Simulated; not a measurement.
# The cost of calculations on SiHSe

SiHSe has 3 atoms, and is taken here as neutral and with spin multiplicity 2. A run at the CCSDT/def2-SVP level (55 basis functions) took 46 s, on 1 thread of an AMD EPYC. Every run below took under five minutes.

Neighbour distances: Si–Se 2.31 Å, Si–H 1.50 Å. Single points, run with an electronic-structure code.

| Method | Basis | Energy (hartree) | Correlation energy (hartree) | Wall time | Hardware | Notes |
| --- | --- | --- | --- | --- | --- | --- |
| LDA | cc-pVDZ (50 functions) | −2686.98505 | – | 12 s | 1 thread, AMD EPYC | unrestricted |
| PBE | cc-pVDZ (50 functions) | −2691.07132 | – | 23 s | 1 thread, AMD EPYC | unrestricted |
| r²SCAN | cc-pVDZ (50 functions) | −2691.53649 | – | 28 s | 1 thread, AMD EPYC | unrestricted |
| HF | cc-pVDZ (50 functions) | −2689.29387 | – | 16 s | 1 thread, AMD EPYC | unrestricted |
| HSE06 | cc-pVDZ (50 functions) | −2691.16476 | – | 13 s | 1 thread, AMD EPYC | unrestricted |
| PBE0 | cc-pVDZ (50 functions) | −2691.16752 | – | 13 s | 1 thread, AMD EPYC | unrestricted |
| ωB97M-V | cc-pVDZ (50 functions) | −2691.41443 | – | 35 s | 1 thread, AMD EPYC | unrestricted |
| B2PLYP | cc-pVDZ (50 functions) | −2691.02229 | – | 16 s | 1 thread, AMD EPYC | 19 frozen orbitals; unrestricted |
| MP2 | cc-pVDZ (50 functions) | −2689.46895 | −0.18201 | 56 s | 1 thread, AMD EPYC | 19 frozen orbitals; restricted open-shell |
| RPA@PBE | cc-pVDZ (50 functions) | −2689.61740 | −0.35930 | 37 s | 1 thread, AMD EPYC | 19 frozen orbitals; unrestricted |
| CCSD(T) | cc-pVDZ (50 functions) | −2689.51784 | −0.23089 | 80 s | 1 thread, AMD EPYC | 19 frozen orbitals; restricted open-shell |
| CCSD(T) | def2-TZVPP (104 functions) | −2689.61743 | −0.29920 | 25 s | 1 × NVIDIA H100 + 2 threads, AMD EPYC 7R13 (Zen 3) | 19 frozen orbitals; restricted open-shell |
| CCSDT | def2-SVP (55 functions) | −2689.16201 | −0.23576 | 46 s | 1 thread, AMD EPYC | 19 frozen orbitals; restricted open-shell; no search from other starts |

No ratio to PBE/cc-pVDZ is drawn for the higher levels, because of different hardware or settings or searches for a lower state. ⟨S²⟩ of the unrestricted determinant reaches 1.05, against 0.75 for a pure spin state. MP2/cc-pVDZ gives 79 % of the correlation energy of CCSD(T)/cc-pVDZ. The T1 diagnostic reaches 0.100, so coupled cluster is less dependable here than usual. A busy host probably lengthened several of these runs.

The CCSDT/def2-SVP run was launched with `dft run in.yaml --threads 1 --pin off --events-out ev --progress --plain --max-ram 2393MiB`.

Each time is the wall time of a single run on a host shared with other jobs, which makes it rough. Other jobs may have used the GPU too. The program was a development build of December 2026, and later builds may differ in speed. Unless noted, its times include a search for a lower state from other starts. Results belong to these settings; their convergence is not shown here.
